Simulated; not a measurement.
Cs3Br2: results and run times by method

Cs3Br2 has 5 atoms, and is taken here as neutral and with spin multiplicity 2. A run at the CCSD(T)/def2-SVP level (136 basis functions) took 2.3 min, on 4 threads of an AMD EPYC 7B13 (Zen 3), building on an earlier run. Every run below took under five minutes.

Neighbour distances: Cs–Cs 4.67 to 4.80 Å, Cs–Br 3.45 to 3.48 Å. Single points, run with an electronic-structure code. Settings: unrestricted; no search from other starts; core potential; started from an earlier run. Each run used 4 threads of an AMD EPYC 7B13 (Zen 3).

Method     Basis                      Energy (hartree)  Correlation energy (hartree)  Dipole (D)  Wall time  Notes
PBE-D4     def2-TZVP (183 functions)  −5208.25876       –                             0.55        7.0 s      also forces
revPBE-D4  def2-TZVP (183 functions)  −5208.65844       –                             –           6.0 s
r²SCAN-D4  def2-TZVP (183 functions)  −5209.01642       –                             –           15 s
B3LYP-D4   def2-TZVP (183 functions)  −5209.09686       –                             –           8.5 s
PBE0-D4    def2-TZVP (183 functions)  −5208.41850       –                             –           10 s
ωB97M-V    def2-TZVP (183 functions)  −5208.51619       –                             –           36 s
MP2        def2-TZVP (183 functions)  −5205.53614       −0.88873                      –           6.5 s      18 frozen orbitals
CCSD(T)    def2-SVP (136 functions)   −5204.64571       −0.62531                      –           2.3 min    18 frozen orbitals

No ratio to PBE-D4/def2-TZVP is drawn for the higher levels, since the runs differ in settings.

The CCSD(T)/def2-SVP run was launched with:
    dft run in.yaml --threads 4 --pin off --events-out ev --progress --plain --max-ram 4787MiB

Times are wall-clock times, each measured once on a shared host, where other jobs can slow it. The program was a development build of December 2026, and later builds may differ in speed. The results hold for the settings shown, and need not be converged.
